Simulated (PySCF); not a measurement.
# How long does PBE0 take for C7H12O?

C7H12O (SMILES OC1CC2CCC1C2) has 20 atoms, and is taken here as neutral and with spin multiplicity 1. An NMR calculation at the PBE0/pcSseg-1 level (196 basis functions) finished in 53 s in PySCF, on 1 thread of an Arm Neoverse N1.

Neighbour distances: C–O 1.41 Å, C–C 1.53 to 1.54 Å, O–H 0.96 Å, C–H 1.09 to 1.10 Å. NMR calculations, computed with PySCF 2.14.0 (with in-house routines). Settings: pcSseg-1 (196 functions); density fitting. Hardware for each run: 1 thread of an Arm Neoverse N1.
- B97-2: 51 s; mean C shielding 142.9 ppm, mean H shielding 30.25 ppm, HOMO–LUMO gap 8.54 eV
- PBE0 (also field gradients): 53 s; mean C shielding 143.4 ppm, mean H shielding 30.15 ppm, HOMO–LUMO gap 8.79 eV
- mPW1PW91: 50 s; mean C shielding 142.5 ppm, mean H shielding 30.20 ppm, HOMO–LUMO gap 8.84 eV

No ratio to B97-2 is drawn for PBE0, since the runs differ in settings.

Times are wall-clock times, each measured once on a shared host, where other jobs can slow it. The results hold for the settings shown, and need not be converged.
